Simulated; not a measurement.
CH4CdO at 2 levels of theory: results, times and hardware

CH4CdO has 7 atoms, and is taken here as neutral and with spin multiplicity 3, which need not be its ground state. A run at the r²SCAN-D4/def2-SVP level (79 basis functions) needed 2.5 s, on 2 threads of an Arm Neoverse V2. Every run below took under ten seconds.

Neighbour distances: Cd–O 2.18 Å, O–H 0.96 Å, C–H 1.07 to 1.08 Å. No bond of normal length joins CH3 and CdHO, which come within 2.91 Å. Single points, computed with an electronic-structure code. Settings: unrestricted. Hardware for each run: 2 threads of an Arm Neoverse V2.

Method     Basis                    Energy (hartree)  Wall time  Notes
r²SCAN-D4  def2-SVP (79 functions)  −283.26094        2.5 s      no search from other starts; core potential
HF         STO-3G (41 functions)    −5525.01557       0.90 s

No ratio is drawn from the two times, since the runs differ in settings.

The r²SCAN-D4/def2-SVP run was launched with:
    dft run input.yaml --threads 2 --pin off --max-ram 5220MiB --events-out events.jsonl --progress --plain --runs-dir runs

Each time is the wall time of a single run on a shared host, where other jobs can slow it. The times of the program are those of a development build of December 2026. Unless noted, its times include a search for a lower state from other starts. The results hold for the settings shown, and need not be converged.
